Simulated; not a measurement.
# How long does CCSD(T) take for BHO2Cl2?

BHO2Cl2 has 6 atoms, and is taken here as neutral and with spin multiplicity 1. A run at the CCSD(T)/def2-TZVPP level (191 basis functions) finished in 26 s, on 8 threads of an Arm Neoverse V1. Every run below took under a minute.

Neighbour distances: B–Cl 1.74 to 1.76 Å, O–O 1.41 Å, B–O 1.35 Å, O–H 0.97 Å. The geometry need not be a minimum. Single points, run with an electronic-structure code. Each one ran with 8 threads of an Arm Neoverse V1.

| Method | Basis | Energy (hartree) | Correlation energy (hartree) | HOMO–LUMO gap (eV) | Wall time | Notes |
| --- | --- | --- | --- | --- | --- | --- |
| BLYP-D4 | def2-TZVPP (191 functions) | −1096.41677 | – | – | 0.75 s |  |
| PBE-D4 | def2-TZVPP (191 functions) | −1095.87975 | – | – | 0.75 s |  |
| B97M-V | def2-TZVPP (191 functions) | −1096.16393 | – | – | 2.9 s |  |
| r²SCAN-D4 | def2-TZVPP (191 functions) | −1096.29076 | – | – | 1.8 s |  |
| B3LYP-D4 | def2-TZVPP (191 functions) | −1096.47403 | – | – | 1.1 s |  |
| PBE0-D4 | def2-TZVPP (191 functions) | −1095.94565 | – | 7.91 | 1.1 s |  |
| ωB97M-V | def2-TZVPP (191 functions) | −1096.34475 | – | – | 3.0 s |  |
| B2PLYP | def2-TZVPP (191 functions) | −1096.05707 | – | – | 1.8 s | 13 frozen orbitals |
| MP2 | def2-QZVPP (341 functions) | −1095.17841 | −1.03365 | – | 4.9 s | 13 frozen orbitals |
| RPA@PBE | def2-TZVPP (191 functions) | −1095.54029 | −1.49229 | – | 1.6 s | 13 frozen orbitals |
| CCSD(T) | def2-TZVPP (191 functions) | −1095.13813 | −1.02648 | – | 26 s | 13 frozen orbitals |

At the same numerical settings on the same kind of machine, B2PLYP/def2-TZVPP took about 0.60 times as long as B97M-V/def2-TZVPP, RPA@PBE/def2-TZVPP about 0.57 times and CCSD(T)/def2-TZVPP about 8.8 times. A ratio under one can come from fewer iterations or a quieter host. No ratio to B97M-V/def2-TZVPP is drawn for MP2/def2-QZVPP, since the runs differ in settings.

The CCSD(T)/def2-TZVPP run was launched with `dft run in.yaml --threads 8 --pin off --events-out ev --progress --plain --max-ram 19148MiB`.

Times are wall-clock times, each measured once on a host shared with other jobs, which makes it rough. The program was a development build of December 2026, and later builds may differ in speed. Unless noted, its times include a search for a lower state from other starts. The results hold for the settings shown, and need not be converged.
